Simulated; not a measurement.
# The cost of calculations on TaAl5B

The system is a crystal of composition TaAl5B. A run at the r²SCAN level (14 atoms, 12×12×2 k mesh) finished in 37 s, on 1 thread of an Intel Xeon Platinum 8488C (Sapphire Rapids).

Cell: 14 atoms, space group P-3m1, edges of 2.973, 2.973 and 28.346 Å, angles of 90°, 90° and 120°, 15.50 Å³ per atom. Single points with forces and stress, computed with an electronic-structure code. Settings: no spin polarisation. Hardware for each run: 1 thread of an Intel Xeon Platinum 8488C (Sapphire Rapids).

| Method | Basis | k mesh | Gap (eV) | Pressure (GPa) | Largest force (eV/Å) | Wall time |
| --- | --- | --- | --- | --- | --- | --- |
| PBE | PAW, 420 eV | 12×12×1 | none | 0.0 | 0.016 | 8.5 s |
| r²SCAN | PAW, 500 eV | 12×12×2 | none | −2.8 | 0.052 | 37 s |

No ratio is drawn from the two times, since the runs differ in settings.

The r²SCAN run was launched with `dft run input.yaml --threads 1 --pin off --max-ram 2560MiB --backend cpu --events-out ev --progress --plain --runs-dir out`.

Times are wall-clock times, each measured once on a host shared with other jobs, which makes it rough. The times of the program are those of a development build of December 2026. The results hold for the settings shown, and need not be converged.
